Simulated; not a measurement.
# CPS: results and run times by method

CPS (SMILES [C]#S#P) has 3 atoms, and is taken here as neutral and with spin multiplicity 2. A run at the CCSD(T)/def2-TZVPP level (115 basis functions) took 38 s, on 1 thread of an Arm Neoverse V1.

Neighbour distances: P–S 2.03 Å, C–S 1.57 Å. Single points, run with an electronic-structure code. Settings: unrestricted. Hardware for each run: 1 thread of an Arm Neoverse V1.
- r²SCAN-D4 (def2-SVP, 50 functions; no search from other starts): 2.5 s; energy −777.10736 hartree
- HF (STO-3G, 23 functions): 0.77 s; energy −767.28284 hartree

No cost ratio is given, since the runs differ in settings. ⟨S²⟩ of the unrestricted determinant reaches 1.73, against 0.75 for a pure spin state.

Another geometry was used too. Neighbour distances: P–S 2.06 Å, C–S 1.59 Å. Single point, run with an electronic-structure code. Settings: def2-TZVPP (115 functions); unrestricted. CCSD(T) (11 frozen orbitals) took 38 s on 1 thread of an Arm Neoverse V1. Result: energy −776.46914 hartree, correlation energy −0.50034 hartree.

⟨S²⟩ of the unrestricted determinant reaches 1.46, against 0.75 for a pure spin state. The T1 diagnostic reaches 0.083, so coupled cluster is less dependable here than usual.

The CCSD(T)/def2-TZVPP run was launched with `dft run input.yaml --threads 1 --pin off --max-ram 2610MiB --events-out events.jsonl --progress --plain --runs-dir runs`.

Times are wall-clock times, each measured once on a shared host, where other jobs can slow it. The program was a development build of December 2026, and later builds may differ in speed. Unless noted, its times include a search for a lower state from other starts. The results hold for the settings shown, and need not be converged.
